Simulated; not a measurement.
# Ge2S4 at 4 levels of theory: results, times and hardware

Ge2S4 has 6 atoms, and is taken here with a charge of +1 and with spin multiplicity 2. A run at the CCSD(T)/def2-SVP level (136 basis functions) took 80 s, on 4 threads of an Arm Neoverse V2, building on an earlier run.

Neighbour distances: Ge–S 2.23 to 2.52 Å, S–S 2.09 to 2.13 Å. Single points, computed with an electronic-structure code. Settings: unrestricted; no search from other starts. Each one ran with 4 threads of an Arm Neoverse V2.
- PBE-D4 (def2-TZVP, 244 functions; started from an earlier run): 7.0 s; energy −5745.39619 hartree
- r²SCAN-D4 (def2-TZVP, 244 functions; started from an earlier run): 20 s; energy −5746.53718 hartree
- PBE0-D4 (def2-TZVP, 244 functions): 17 s; energy −5745.59090 hartree
- CCSD(T) (def2-SVP, 136 functions; 38 frozen orbitals; started from an earlier run): 80 s; energy −5740.60950 hartree, correlation energy −0.99988 hartree

No ratio to PBE-D4/def2-TZVP is drawn for r²SCAN-D4/def2-TZVP, PBE0-D4/def2-TZVP or CCSD(T)/def2-SVP, because of different settings or a start from an earlier run.

The CCSD(T)/def2-SVP run was launched with `dft run in.yaml --threads 4 --pin off --events-out ev --progress --plain --max-ram 4787MiB`.

Times are wall-clock times, each measured once on a host shared with other jobs, which makes it rough. The program was a development build of December 2026, and later builds may differ in speed. The results hold for the settings shown, and need not be converged.
